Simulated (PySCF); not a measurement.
# What X3LYP and PBE0 cost for C6H6OS

C6H6OS (SMILES c1csc(C2CO2)c1) has 14 atoms, and is taken here as neutral and with spin multiplicity 1. An NMR calculation at the PBE0/pcSseg-1 level (173 basis functions) took 17 s in PySCF, on 1 thread of an Arm Neoverse V2. Every run below took under a minute.

Neighbour distances: C–S 1.72 to 1.73 Å, C–O 1.40 Å, C–C 1.36 to 1.47 Å, C–H 1.07 to 1.09 Å. NMR calculations, computed with PySCF 2.14.0 (with in-house routines). Settings: density fitting. Hardware for each run: 1 thread of an Arm Neoverse V2.

| Method | Basis | Mean C shielding (ppm) | Mean H shielding (ppm) | HOMO–LUMO gap (eV) | Wall time | Notes |
| --- | --- | --- | --- | --- | --- | --- |
| PBE0 | pcSseg-1 (173 functions) | 79.5 | 26.68 | 6.08 | 17 s | also field gradients |
| X3LYP | cc-pVDZ (146 functions) | 92.9 | 26.96 | 5.84 | 13 s |  |

No ratio is drawn from the two times, since the runs differ in settings.

Times are wall-clock times, each measured once on a shared host, where other jobs can slow it. The results hold for the settings shown, and need not be converged.
